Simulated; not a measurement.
# C5H7N2O: results and run times by method

C5H7N2O (SMILES Cc1[nH]cc(C=O)[nH+]1) has 15 atoms, and is taken here with a charge of +1 and with spin multiplicity 1. A run at the CCSD(T)/def2-SVP level (147 basis functions) finished in 31 s, on 4 threads of an Arm Neoverse V2. Every run below took under a minute.

Neighbour distances include: C–O 1.21 Å, C–N 1.33 to 1.39 Å, C–C 1.37 to 1.48 Å, N–H 1.02 Å. Single points, run with an electronic-structure code. Hardware for each run: 4 threads of an Arm Neoverse V2.
- MP2 (def2-TZVPP, 346 functions; 8 frozen orbitals): 9.3 s; energy −378.52722 hartree, correlation energy −1.41270 hartree
- CCSD(T) (def2-SVP, 147 functions; 8 frozen orbitals): 31 s; energy −377.93546 hartree, correlation energy −1.24729 hartree

No cost ratio is given, since the runs differ in settings.

Another geometry was used too. Neighbour distances include: C–O 1.20 Å, C–N 1.33 to 1.38 Å, C–C 1.37 to 1.48 Å, N–H 1.01 Å. Single point, run with an electronic-structure code. Settings: def2-SVP (147 functions); no search from other starts. r²SCAN-D4 took 1.6 s on 4 threads of an Arm Neoverse V2. Result: energy −378.75757 hartree.

The CCSD(T)/def2-SVP run was launched with `dft run input.yaml --threads 4 --pin off --max-ram 7830MiB --events-out events.jsonl --progress --plain --runs-dir runs`.

Each time is the wall time of a single run on a shared host, where other jobs can slow it. The times of the program are those of a development build of December 2026. Unless noted, its times include a search for a lower state from other starts. Results belong to these settings; their convergence is not shown here.
